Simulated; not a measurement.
# The cost of calculations on C3H10Si2

C3H10Si2 (SMILES C[Si]1([SiH3])CC1) has 15 atoms, and is taken here as neutral and with spin multiplicity 1. A run at the CCSD(T)/def2-TZVPP level (317 basis functions) took 9.4 min, on 4 threads of an AMD EPYC 7R13 (Zen 3). Every run below took under ten minutes.

Neighbour distances include: Si–Si 2.32 Å, Si–C 1.86 to 1.87 Å, C–C 1.54 Å, Si–H 1.49 Å. Single points, run with an electronic-structure code. Each run used 4 threads of an AMD EPYC 7R13 (Zen 3).

| Method | Basis | Energy (hartree) | Correlation energy (hartree) | HOMO–LUMO gap (eV) | Dipole (D) | Wall time | Notes |
| --- | --- | --- | --- | --- | --- | --- | --- |
| BLYP-D4 | def2-TZVPP (317 functions) | −699.29661 | – | 4.87 | – | 2.2 s |  |
| revPBE-D4 | def2-TZVPP (317 functions) | −699.23759 | – | 4.89 | – | 2.2 s |  |
| B97M-V | def2-TZVPP (317 functions) | −699.21899 | – | 5.19 | – | 8.0 s |  |
| r²SCAN-D4 | def2-TZVPP (317 functions) | −699.23316 | – | 5.28 | 0.99 | 4.6 s | also forces |
| HSE06-D4 | def2-TZVPP (317 functions) | −698.95428 | – | 6.00 | – | 3.7 s |  |
| PBE0-D4 | def2-TZVPP (317 functions) | −698.97622 | – | 6.77 | – | 3.5 s |  |
| ωB97X-V | def2-TZVPP (317 functions) | −699.23491 | – | 11.03 | – | 7.5 s |  |
| PBE-QIDH | def2-TZVPP (317 functions) | −698.77712 | – | – | – | 6.5 s | 13 frozen orbitals |
| MP2 | def2-QZVPP (611 functions) | −698.16734 | −0.82258 | – | – | 32 s | 13 frozen orbitals |
| RPA@PBE | def2-TZVPP (317 functions) | −698.62818 | −1.36595 | – | – | 6.0 s | 13 frozen orbitals |
| CCSD(T) | def2-TZVPP (317 functions) | −698.19448 | −0.87300 | – | – | 9.4 min | 13 frozen orbitals |

With matching settings and hardware, PBE-QIDH/def2-TZVPP took about 2.9 times as long as BLYP-D4/def2-TZVPP, RPA@PBE/def2-TZVPP about 2.7 times and CCSD(T)/def2-TZVPP about 260 times. No ratio to BLYP-D4/def2-TZVPP is drawn for r²SCAN-D4/def2-TZVPP or MP2/def2-QZVPP, since the runs differ in settings.

The CCSD(T)/def2-TZVPP run was launched with `dft run in.yaml --threads 4 --pin off --events-out ev --progress --plain --max-ram 10444MiB`.

Times are wall-clock times, each measured once on a host shared with other jobs, which makes it rough. The program was a development build of December 2026, and later builds may differ in speed. Unless noted, its times include a search for a lower state from other starts. Results belong to these settings; their convergence is not shown here.
